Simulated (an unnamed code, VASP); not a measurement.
# Timings for Li7CaNb8O24: PBE, HSE06 and more

The system is a supercell of composition Li7CaNb8O24 with a charge of +1 per cell. A run at the HSE06 level (40 atoms, 1×1×1 shifted k mesh) needed 23 s in the unnamed code, on 8 threads of an Intel Xeon 6975P-C (Granite Rapids), building on an earlier run.

Cell: 40 atoms, edges of 5.550, 11.101 and 11.101 Å, angles of 55.7°, 10.90 Å³ per atom. Single points with forces, run with the unnamed code. Settings: a 1×1×1 shifted k mesh; no spin polarisation. Each one ran with 8 threads of an Intel Xeon 6975P-C (Granite Rapids).

| Method | Basis | Gap (eV) | Largest force (eV/Å) | Wall time | Notes |
| --- | --- | --- | --- | --- | --- |
| PBE | PAW (an earlier set), 550 eV | 3.60 | 0.021 | 3.4 s |  |
| r²SCAN | PAW (an earlier set), 500 eV | 4.01 | 0.153 | 4.2 s |  |
| HSE06 | PAW (an earlier set), 420 eV | 5.08 | 0.472 | 23 s | started from an earlier run; also populations and analysis of states |

No ratio to PBE is drawn for r²SCAN or HSE06, since the runs differ in settings.

The cell is the same as above. Single points with forces and stress, run with VASP 6.6.1. Settings: a 1×1×1 shifted k mesh; no spin polarisation.

| Method | Basis | Largest force (eV/Å) | Hardware | Notes |
| --- | --- | --- | --- | --- |
| PBE | PAW (Ca_sv, Li_sv, Nb_sv, O), 650 eV | 0.057 | 1 MPI rank, Intel Xeon 6975P-C (Granite Rapids) | symmetry off; also fields on a grid |
| r²SCAN | PAW (Ca_sv, Li_sv, Nb_sv, O), 520 eV | 0.147 | 1 MPI rank, Intel Xeon Platinum 8259CL (Cascade Lake) |  |
| HSE06 | PAW (Ca_sv, Li_sv, Nb_sv, O), 650 eV | 0.466 | 1 MPI rank, AMD EPYC (Zen 5) | PRECFOCK = Fast; symmetry off; also fields on a grid |

The HSE06 (unnamed code) run was launched with `dft run input.yaml --threads 8 --pin off --max-ram 19783MiB --backend cpu --events-out ev --progress --plain --runs-dir out`.

Each time is the wall time of a single run on a host shared with other jobs, which makes it rough. The unnamed code was a development build of December 2026, and later builds may differ in speed. Gaps lie between the cell's highest filled and lowest empty level on the k mesh. The 1×1×1 mesh is coarse, and a denser one would cost more. Results belong to these settings; their convergence is not shown here.
